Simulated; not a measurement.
The cost of calculations on C4H8BF

C4H8BF (SMILES CC(C)=CBF) has 14 atoms, and is taken here as neutral and with spin multiplicity 1. A run at the CCSD(T)/def2-TZVPP level (298 basis functions) finished in 18 min, on 4 threads of an Arm Neoverse V1.

Neighbour distances include: B–F 1.33 Å, C–C 1.35 to 1.49 Å, B–C 1.53 Å, C–H 1.09 to 1.10 Å. Single points, computed with an electronic-structure code. Hardware for each run: 4 threads of an Arm Neoverse V1.

Method     Basis                       Energy (hartree)  Correlation energy (hartree)  HOMO–LUMO gap (eV)  Dipole (D)  Wall time  Notes
PBE-D4     def2-TZVPP (298 functions)  −281.73795        –                             4.29                2.83        3.6 s      also forces
r²SCAN-D4  def2-TZVPP (298 functions)  −281.93427        –                             4.72                2.93        6.5 s      also forces
B3LYP-D4   def2-TZVPP (298 functions)  −282.12138        –                             5.88                2.88        6.5 s      also forces
PBE0-D4    def2-TZVPP (298 functions)  −281.76929        –                             6.30                –           3.7 s
ωB97X-V    def2-TZVPP (298 functions)  −282.00493        –                             10.73               –           10 s
B2PLYP     def2-TZVPP (298 functions)  −281.86289        –                             –                   –           9.0 s      6 frozen orbitals
MP2        def2-QZVPP (582 functions)  −281.51798        −1.08941                      –                   –           40 s       6 frozen orbitals
CCSD(T)    def2-TZVPP (298 functions)  −281.52109        −1.10529                      –                   –           18 min     6 frozen orbitals

On like hardware and at like settings, r²SCAN-D4/def2-TZVPP took about 1.8 times as long as PBE-D4/def2-TZVPP, and B3LYP-D4/def2-TZVPP about 1.8 times. No ratio to PBE-D4/def2-TZVPP is drawn for the other higher levels, since the runs differ in settings.

The CCSD(T)/def2-TZVPP run was launched with:
    dft run in.yaml --threads 4 --pin off --events-out ev --progress --plain --max-ram 10444MiB

Times are wall-clock times, each measured once on a shared host, where other jobs can slow it. The times of the program are those of a development build of December 2026. Unless noted, its times include a search for a lower state from other starts. Results belong to these settings; their convergence is not shown here.
